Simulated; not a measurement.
# How long does r²SCAN take for ThRu2?

The system is a crystal of composition ThRu2. A run at the r²SCAN level (6 atoms, 8×8×8 k mesh) finished in 7.2 s, on 4 threads of an Arm Neoverse V2. Every run below took under ten seconds.

Cell: 6 atoms, space group Fd-3m, edges of 5.423 Å, angles of 60°, 18.79 Å³ per atom. Single points with forces, stress and populations, run with an electronic-structure code. Settings: an 8×8×8 k mesh; no spin polarisation. Each one ran with 4 threads of an Arm Neoverse V2.

| Method | Basis | Gap (eV) | Pressure (GPa) | Wall time | Notes |
| --- | --- | --- | --- | --- | --- |
| LDA | PAW, 420 eV | none | −10.5 | 2.9 s |  |
| PBEsol | PAW, 420 eV | none | −6.9 | 2.9 s |  |
| r²SCAN | PAW, 500 eV | none | −2.4 | 7.2 s | also fields on a grid |

No ratio to LDA is drawn for r²SCAN, since the runs differ in settings.

The r²SCAN run was launched with `dft run input.yaml --threads 4 --pin off --max-ram 8192MiB --backend cpu --events-out ev --progress --plain --runs-dir out`.

Each time is the wall time of a single run on a shared host, where other jobs can slow it. The times of the program are those of a development build of December 2026. Results belong to these settings; their convergence is not shown here.
